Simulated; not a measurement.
What r²SCAN and PBE0 cost for GaBNH2F

GaBNH2F (SMILES FB[NH][Ga]) has 6 atoms, and is taken here as neutral and with spin multiplicity 3, which need not be its ground state. A run at the PBE0/def2-TZVPD level (186 basis functions) finished in 76 s, on 1 thread of an Intel Xeon at 2.5 GHz (Skylake/Cascade Lake). Every run below took under five minutes.

Neighbour distances include: Ga–N 1.94 Å, B–F 1.35 Å, B–N 1.40 Å, N–H 1.02 Å. Single point, run with an electronic-structure code. Settings: def2-TZVPD (186 functions); unrestricted. PBE0 took 76 s on 1 thread of an Intel Xeon at 2.5 GHz (Skylake/Cascade Lake). Result: energy −2105.13340 hartree.

Another geometry was used too. Neighbour distances include: Ga–N 1.95 Å, B–F 1.34 Å, B–N 1.40 Å, N–H 1.02 Å. Single point, computed with an electronic-structure code. Settings: def2-SVP (84 functions); unrestricted; no search from other starts. r²SCAN-D4 took 11 s on 1 thread of an Intel Xeon at 2.5 GHz (Skylake/Cascade Lake). Result: energy −2105.02118 hartree.

The PBE0/def2-TZVPD run was launched with:
    dft run input.yaml --threads 1 --pin off --max-ram 2610MiB --events-out events.jsonl --progress --plain --runs-dir runs

Times are wall-clock times, each measured once on a host shared with other jobs, which makes it rough. The program was a development build of December 2026, and later builds may differ in speed. Unless noted, its times include a search for a lower state from other starts. Results belong to these settings; their convergence is not shown here.
